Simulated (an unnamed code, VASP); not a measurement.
# Timings for Si64C63: HSE06

The system is a supercell of composition Si64C63 with a charge of +2 per cell. A relaxation of the atoms at the HSE06 level (127 atoms, 1×1×1 k mesh) took 6.1 min in the unnamed code, on 8 threads of an Intel Xeon 6975P-C (Granite Rapids).

Starting cell: 127 atoms, edges of 12.316, 12.316 and 10.080 Å, angles of 90°, 90° and 120°, 10.43 Å³ per atom. Relaxation of the atoms, computed with the unnamed code. Further output: field gradients. Settings: plane waves to 420 eV with PAW; a 1×1×1 k mesh; no spin polarisation. HSE06 took 6.1 min on 8 threads of an Intel Xeon 6975P-C (Granite Rapids). Result: gap 2.56 eV.

Cell: 127 atoms, edges of 12.316, 12.316 and 10.080 Å, angles of 90°, 90° and 120°, 10.43 Å³ per atom. Its atoms' positions may differ from those above. Single point with forces and stress, run with VASP 6.6.1. Settings: plane waves to 520 eV with PAW (C, Si); a 1×1×1 k mesh; no spin polarisation; PBE. Result: largest force 0.009 eV/Å.

The HSE06 run was launched with `dft run input.yaml --threads 8 --pin off --max-ram 18432MiB --backend cpu --events-out ev --progress --plain --runs-dir out`.

Times are wall-clock times, each measured once on a shared host, where other jobs can slow it. The unnamed code was a development build of December 2026, and later builds may differ in speed. Gaps lie between the cell's highest filled and lowest empty level on the k mesh. Results belong to these settings; their convergence is not shown here.
